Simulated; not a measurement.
# Timings for LaSF: PBEsol and r²SCAN

The system is a crystal of composition LaSF. A relaxation of cell and atoms at the r²SCAN+rVV10 level (6 atoms, 6×6×4 k mesh) needed 39 s, on 2 threads of an AMD EPYC 7R13 (Zen 3).

Starting cell: 6 atoms, space group P6_3/mmc, edges of 4.132, 4.132 and 7.683 Å, angles of 90°, 90° and 120°, 18.94 Å³ per atom. Relaxation of cell and atoms, run with an electronic-structure code. Settings: plane waves to 500 eV with PAW; a 6×6×4 k mesh; no spin polarisation. r²SCAN+rVV10 took 39 s on 2 threads of an AMD EPYC 7R13 (Zen 3). Result: relaxed volume 19.39 Å³/atom, gap 2.28 eV.

A busy host probably lengthened the run of r²SCAN+rVV10.

Starting cell: 6 atoms, space group P6_3mc, edges of 3.539, 3.539 and 10.522 Å, angles of 90°, 90° and 120°, 19.02 Å³ per atom. Relaxation of cell and atoms, run with an electronic-structure code. Settings: plane waves to 420 eV with PAW; a 9×9×2 k mesh; no spin polarisation. PBEsol took 51 s on 2 threads of an AMD EPYC 7R13 (Zen 3). Result: relaxed volume 18.94 Å³/atom, gap 1.76 eV.

A busy host probably lengthened the run of PBEsol.

The r²SCAN+rVV10 run was launched with `dft run input.yaml --threads 2 --pin off --max-ram 20275MiB --backend cpu --events-out ev --progress --plain --runs-dir out`.

Each time is the wall time of a single run on a shared host, where other jobs can slow it. The program was a development build of December 2026, and later builds may differ in speed. Gaps are read on the k mesh, which can miss the band edges. Results belong to these settings; their convergence is not shown here.
